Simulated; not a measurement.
# What HF and r²SCAN cost for ZnInNO

ZnInNO (SMILES [O]1[N]2[Zn][In]12) has 4 atoms, and is taken here as neutral and with spin multiplicity 3, which need not be its ground state. A run at the r²SCAN-D4/def2-SVP level (85 basis functions) finished in 4.8 s, on 2 threads of an Arm Neoverse V1.

Neighbour distances include: Zn–In 2.90 Å, In–O 2.23 Å, In–N 2.56 Å, Zn–N 2.27 Å. Single points, computed with an electronic-structure code. Settings: unrestricted. Each one ran with 2 threads of an Arm Neoverse V1.
- r²SCAN-D4 (def2-SVP, 85 functions; no search from other starts; core potential): 4.8 s; energy −2099.06828 hartree
- HF (STO-3G, 55 functions): 41 s; energy −7567.90942 hartree

No cost ratio is given, since the runs differ in settings. ⟨S²⟩ of the unrestricted determinant reaches 4.02, against 2.00 for a pure spin state.

The r²SCAN-D4/def2-SVP run was launched with `dft run input.yaml --threads 2 --pin off --max-ram 4350MiB --events-out events.jsonl --progress --plain --runs-dir runs`.

Times are wall-clock times, each measured once on a shared host, where other jobs can slow it. The times of the program are those of a development build of December 2026. Unless noted, its times include a search for a lower state from other starts. Results belong to these settings; their convergence is not shown here.
